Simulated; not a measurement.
# What HF and r²SCAN cost for ZnSi2ClF2

ZnSi2ClF2 has 6 atoms, and is taken here with a charge of +1 and with spin multiplicity 1. A run at the r²SCAN-D4/def2-SVP level (113 basis functions) finished in 2.4 s, on 2 threads of an Intel Xeon Platinum 8259CL (Cascade Lake). Every run below took under ten seconds.

Neighbour distances: Zn–Si 2.40 Å, Si–Cl 1.97 Å, Si–F 1.63 to 1.64 Å. No bond of normal length joins ZnSiCl and SiF2, which come within 2.46 Å. Single points, computed with an electronic-structure code. Each one ran with 2 threads of an Intel Xeon Platinum 8259CL (Cascade Lake).

| Method | Basis | Energy (hartree) | HOMO–LUMO gap (eV) | Wall time | Notes |
| --- | --- | --- | --- | --- | --- |
| r²SCAN-D4 | def2-SVP (113 functions) | −3017.16321 | 1.96 | 2.4 s | no search from other starts |
| HF | STO-3G (55 functions) | −2979.04242 | – | 2.6 s |  |

No ratio is drawn from the two times, since the runs differ in settings.

The r²SCAN-D4/def2-SVP run was launched with `dft run input.yaml --threads 2 --pin off --max-ram 4350MiB --events-out events.jsonl --progress --plain --runs-dir runs`.

Times are wall-clock times, each measured once on a host shared with other jobs, which makes it rough. The times of the program are those of a development build of December 2026. Unless noted, its times include a search for a lower state from other starts. The results hold for the settings shown, and need not be converged.
